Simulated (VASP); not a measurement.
# Sc3VSe4: results and run times by method

The system is a crystal of composition Sc3VSe4. A run at the PBE0 level (8 atoms, 2×2×2 k mesh) took 13 min in VASP, with 1 MPI rank on an Intel Xeon Platinum 8375C (Ice Lake).

Cell: 8 atoms, space group I-43m, edges of 6.454 Å, angles of 109.5°, 25.87 Å³ per atom. Single points with forces and stress, computed with VASP 6.6.1. Settings: no spin polarisation.
- PBE (plane waves to 500 eV with PAW (Sc_sv, Se, V_sv); 4×4×4 mesh; also fields on a grid): 2.4 min with 1 MPI rank on an Intel Xeon Platinum 8481C (Sapphire Rapids); gap 0.02 eV, pressure −0.6 GPa, largest force 4.120 eV/Å
- PBE0 (plane waves to 400 eV with PAW (Sc_sv, Se, V_sv); 2×2×2 mesh): 13 min with 1 MPI rank on an Intel Xeon Platinum 8375C (Ice Lake); gap 1.23 eV, pressure −2.6 GPa, largest force 4.021 eV/Å

No cost ratio is given, since the runs differ in hardware and settings. The forces show that the atoms are well away from equilibrium. The time of PBE0 includes a first step with PBE, which took 36 s.

Each step of the PBE0 run was launched with `mpirun -np 1 vasp_std > vasp.out`.

Times are wall-clock times, each measured once on a shared host, where other jobs can slow it. Gaps are read on the k mesh, which can miss the band edges. Results belong to these settings; their convergence is not shown here.
